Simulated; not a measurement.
ScSiH3OF2: results and run times by method

ScSiH3OF2 has 8 atoms, and is taken here as neutral and with spin multiplicity 1. A run at the r²SCAN-D4/def2-SVP level (106 basis functions) took 3.3 s, on 2 threads of an Arm Neoverse V1. Every run below took under ten seconds.

Neighbour distances: Sc–Si 2.73 Å, Sc–F 1.86 Å, Sc–H 1.73 Å, O–H 0.97 Å. No bond of normal length joins ScSiHF2 and H2O, which come within 1.96 Å. Single points, computed with an electronic-structure code. Each one ran with 2 threads of an Arm Neoverse V1.

Method     Basis                     Energy (hartree)  HOMO–LUMO gap (eV)  Wall time  Notes
r²SCAN-D4  def2-SVP (106 functions)  −1326.38771       0.36                3.3 s      no search from other starts
HF         STO-3G (45 functions)     −1309.53372       –                   0.30 s

No cost ratio is given, since the runs differ in settings.

The r²SCAN-D4/def2-SVP run was launched with:
    dft run input.yaml --threads 2 --pin off --max-ram 5220MiB --events-out events.jsonl --progress --plain --runs-dir runs

Times are wall-clock times, each measured once on a shared host, where other jobs can slow it. The program was a development build of December 2026, and later builds may differ in speed. Unless noted, its times include a search for a lower state from other starts. The results hold for the settings shown, and need not be converged.
